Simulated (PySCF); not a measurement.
The cost of calculations on PrPH3

PrPH3 has 5 atoms, and is taken here with a charge of +3 and with spin multiplicity 1. A run at the M06-L level (66 basis functions) took 2.8 s in PySCF, on 2 threads of an Arm Neoverse V2, building on an earlier run. Every run below took under ten seconds.

Neighbour distances: Pr–P 3.02 Å, P–H 1.43 Å. Single points with forces, computed with PySCF 2.14.0. Settings: Pr lcecp-1-SVP with ECP48, P def2-SVP, H def2-SVP (66 functions); density fitting; 2 f electrons in the core, outside the multiplicity; started from an earlier run. Each run used 2 threads of an Arm Neoverse V2.

Method  Energy (hartree)  HOMO–LUMO gap (eV)  Wall time
revPBE  −374.59778        2.56                1.9 s
M06-L   −374.63535        3.19                2.8 s

No ratio is drawn from the two times, because of a start from an earlier run.

The M06-L run was launched with:
    OMP_NUM_THREADS=2 python run.py

Times are wall-clock times, each measured once on a host shared with other jobs, which makes it rough. Results belong to these settings; their convergence is not shown here.
